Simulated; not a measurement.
# Ga13Al3As3P13 at 2 levels of theory: results, times and hardware

The system is a periodic cell of composition Ga13Al3As3P13. A run at the HSE06 level (128 atoms, 1×1×1 k mesh) needed 1.8 min, on one NVIDIA GB200 GPU and 8 threads of an Arm Neoverse V2. Every run below took under five minutes.

Cell: 128 atoms, space group P1, edges of 15.514 Å, angles of 60°, 20.63 Å³ per atom. Single point with forces, populations and analysis of states, computed with an electronic-structure code. Settings: plane waves to 420 eV with PAW; a 1×1×1 k mesh; no spin polarisation. HSE06 took 1.8 min on one NVIDIA GB200 GPU and 8 threads of an Arm Neoverse V2. Result: gap 2.15 eV, largest force 0.111 eV/Å.

Starting cell: 128 atoms, space group P1, edges of 15.509 Å, angles of 60°, 20.61 Å³ per atom. Relaxation of the atoms and part of the cell, run with an electronic-structure code. Further output: populations. Settings: plane waves to 420 eV with PAW; a 1×1×1 shifted k mesh; no spin polarisation. PBEsol took 6.6 s on one NVIDIA GB200 GPU and 8 threads of an Arm Neoverse V2. Result: relaxed volume 20.63 Å³/atom, gap 1.83 eV.

The HSE06 run was launched with `dft run in.yaml --threads 8 --pin off --max-ram 118750MiB --runs-dir r --events-out ev --progress --plain --backend cuda --devices 0, --max-vram 170GiB`.

Times are wall-clock times, each measured once on a shared host, where other jobs can slow it. Other jobs may have used the GPU too. The program was a development build of December 2026, and later builds may differ in speed. Gaps are read on the k mesh, which can miss the band edges. Results belong to these settings; their convergence is not shown here.
